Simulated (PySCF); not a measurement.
C4H10SSi: results and run times by method

C4H10SSi (SMILES CSC1C[SiH2]C1) has 16 atoms, and is taken here as neutral and with spin multiplicity 1. An NMR calculation at the PBE0/pcSseg-1 level (166 basis functions) took 19 s in PySCF, on 1 thread of an Arm Neoverse V2. Every run below took under five minutes.

Neighbour distances include: C–S 1.80 to 1.81 Å, Si–C 1.90 Å, C–C 1.55 Å, Si–H 1.49 to 1.50 Å. NMR calculations, run with PySCF 2.14.0 (with in-house routines). Settings: density fitting. Each one ran with 1 thread of an Arm Neoverse V2.

Method    Basis                     Mean C shielding (ppm)  Mean H shielding (ppm)  HOMO–LUMO gap (eV)  Wall time  Notes
PBE0      pcSseg-1 (166 functions)  159.3                   28.80                   6.80                19 s       continuum solvent, water
mPW1PW91  pcSseg-2 (370 functions)  156.9                   28.85                   6.25                82 s

No ratio is drawn from the two times, since the runs differ in settings.

Each time is the wall time of a single run on a host shared with other jobs, which makes it rough. Results belong to these settings; their convergence is not shown here.
